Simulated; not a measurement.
# Timings for MgSnH3: PBE, CCSD(T) and more

MgSnH3 has 5 atoms, and is taken here as neutral and with spin multiplicity 2. A run at the CCSD(T)/def2-TZVPP level (124 basis functions) needed 79 s, on 2 threads of an Arm Neoverse V1. Every run below took under five minutes.

Neighbour distances: Mg–Sn 2.90 Å, Sn–H 1.90 Å, Mg–H 1.70 to 1.90 Å. Single points, computed with an electronic-structure code. Settings: def2-TZVPP (124 functions); unrestricted; core potential. Each run used 2 threads of an Arm Neoverse V1.
- PBE-D4: 2.4 s; energy −416.02090 hartree
- r²SCAN-D4: 6.0 s; energy −416.20631 hartree
- B3LYP-D4: 2.9 s; energy −416.26152 hartree
- PBE0-D4: 2.7 s; energy −416.05047 hartree
- ωB97M-V: 12 s; energy −416.07720 hartree
- CCSD(T) (5 frozen orbitals): 79 s; energy −415.24316 hartree, correlation energy −0.55802 hartree

No ratio to PBE-D4 is drawn for the higher levels, because of different settings or searches for a lower state.

The CCSD(T) run was launched with `dft run in.yaml --threads 2 --pin off --events-out ev --progress --plain --max-ram 4352MiB`.

Each time is the wall time of a single run on a host shared with other jobs, which makes it rough. The times of the program are those of a development build of December 2026. Unless noted, its times include a search for a lower state from other starts. Results belong to these settings; their convergence is not shown here.
